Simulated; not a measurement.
# The cost of calculations on GaSiHOF

GaSiHOF (SMILES [F][GaH][O][Si]) has 5 atoms, and is taken here as neutral and with spin multiplicity 2. A run at the r²SCAN-D4/def2-SVP level (83 basis functions) needed 4.8 s, on 1 thread of an Intel Xeon Platinum 8259CL (Cascade Lake). Every run below took under ten seconds.

Neighbour distances: Ga–F 1.85 Å, Ga–O 2.26 Å, Si–O 1.51 Å, Ga–H 1.76 Å. Single points, run with an electronic-structure code. Settings: unrestricted. Each one ran with 1 thread of an Intel Xeon Platinum 8259CL (Cascade Lake).
- r²SCAN-D4 (def2-SVP, 83 functions; no search from other starts): 4.8 s; energy −2389.43559 hartree
- HF (STO-3G, 38 functions): 5.1 s; energy −2359.00976 hartree

No ratio is drawn from the two times, since the runs differ in settings.

The r²SCAN-D4/def2-SVP run was launched with `dft run input.yaml --threads 1 --pin off --max-ram 2610MiB --events-out events.jsonl --progress --plain --runs-dir runs`.

Times are wall-clock times, each measured once on a shared host, where other jobs can slow it. The program was a development build of December 2026, and later builds may differ in speed. Unless noted, its times include a search for a lower state from other starts. The results hold for the settings shown, and need not be converged.
